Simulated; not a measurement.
# The cost of calculations on Mo24PS46

The system is a supercell of composition Mo24PS46 with a charge of −1 per cell. A run at the HSE06 level (71 atoms, 1×1×1 shifted k mesh) needed 31 s, on one NVIDIA H100 GPU and 4 threads of an AMD EPYC 7R13 (Zen 3), building on an earlier run.

Cell: 71 atoms, edges of 10.816, 10.816 and 12.083 Å, angles of 90°, 90° and 120°, 17.24 Å³ per atom. Single points with forces, computed with an electronic-structure code. Settings: no spin polarisation. Each run used one NVIDIA H100 GPU and 4 threads of an AMD EPYC 7R13 (Zen 3).

| Method | Basis | k mesh | Gap (eV) | Largest force (eV/Å) | Wall time | Notes |
| --- | --- | --- | --- | --- | --- | --- |
| PBE | PAW (an earlier set), 420 eV | 2×2×2 shifted | 0.88 | 0.130 | 11 s | started from an earlier run; also populations and analysis of states |
| r²SCAN | PAW (an earlier set), 500 eV | 1×1×1 shifted | 1.19 | 0.344 | 4.6 s |  |
| HSE06 | PAW (an earlier set), 420 eV | 1×1×1 shifted | 1.73 | 0.622 | 31 s | started from an earlier run; also populations and analysis of states |

No ratio to PBE is drawn for r²SCAN or HSE06, since the runs differ in settings.

Times are wall-clock times, each measured once on a shared host, where other jobs can slow it. Other jobs may have used the GPU too. The program was a development build of December 2026, and later builds may differ in speed. Gaps lie between the cell's highest filled and lowest empty level on the k mesh. The results hold for the settings shown, and need not be converged.
